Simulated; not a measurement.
# WIn31O48 at 2 levels of theory: results, times and hardware

The system is a supercell of composition WIn31O48 with a charge of +1 per cell. A run at the HSE06 level (80 atoms, 1×1×1 shifted k mesh) finished in 49 s, on one NVIDIA H100 GPU and 4 threads of an AMD EPYC 7R13 (Zen 3).

Cell: 80 atoms, edges of 10.161 Å, angles of 90°, 13.12 Å³ per atom. Single point with forces, populations, fields on a grid and analysis of states, run with an electronic-structure code. Settings: plane waves to 420 eV with PAW; a 1×1×1 shifted k mesh; no spin polarisation; symmetry off. HSE06 took 49 s on one NVIDIA H100 GPU and 4 threads of an AMD EPYC 7R13 (Zen 3). Result: gap 0.55 eV, largest force 0.448 eV/Å.

At one k point in this cell, the results of HSE06 may be off.

Starting cell: 80 atoms, edges of 10.161 Å, angles of 90°, 13.12 Å³ per atom. Its atoms' positions may differ from those above. Relaxation of the atoms, computed with an electronic-structure code. Further output: populations. Settings: plane waves to 420 eV with PAW; a 1×1×1 shifted k mesh; no spin polarisation; symmetry off. PBEsol took 15 s on one NVIDIA H100 GPU and 4 threads of an AMD EPYC 7R13 (Zen 3). Result: gap 0.45 eV.

The HSE06 run was launched with `dft run in.yaml --threads 4 --pin off --max-ram 42750MiB --runs-dir r --events-out ev --progress --plain --backend cuda --devices 0, --max-vram 37GiB`.

Times are wall-clock times, each measured once on a host shared with other jobs, which makes it rough. Other jobs may have used the GPU too. The program was a development build of December 2026, and later builds may differ in speed. Gaps lie between the cell's highest filled and lowest empty level on the k mesh. The results hold for the settings shown, and need not be converged.
